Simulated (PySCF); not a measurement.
# How long does PBE0 take for C6H11ClOSi?

C6H11ClOSi (SMILES C=CC1C[SiH](Cl)CCO1) has 20 atoms, and is taken here as neutral and with spin multiplicity 1. An NMR calculation at the PBE0/pcSseg-1 level (222 basis functions) needed 80 s in PySCF, on 1 thread of an Arm Neoverse N1.

Neighbour distances include: Si–Cl 2.08 Å, Si–C 1.87 to 1.88 Å, C–O 1.40 to 1.41 Å, C–C 1.33 to 1.54 Å. NMR calculations, computed with PySCF 2.14.0 (with in-house routines). Settings: pcSseg-1 (222 functions); density fitting. Each one ran with 1 thread of an Arm Neoverse N1.

| Method | Mean C shielding (ppm) | Mean H shielding (ppm) | HOMO–LUMO gap (eV) | Wall time | Notes |
| --- | --- | --- | --- | --- | --- |
| PBE | 101.0 | 27.81 | 5.05 | 99 s |  |
| PBE0 | 106.7 | 27.95 | 7.58 | 80 s | also field gradients |

No ratio is drawn from the two times, since the runs differ in settings.

Each time is the wall time of a single run on a shared host, where other jobs can slow it. The results hold for the settings shown, and need not be converged.
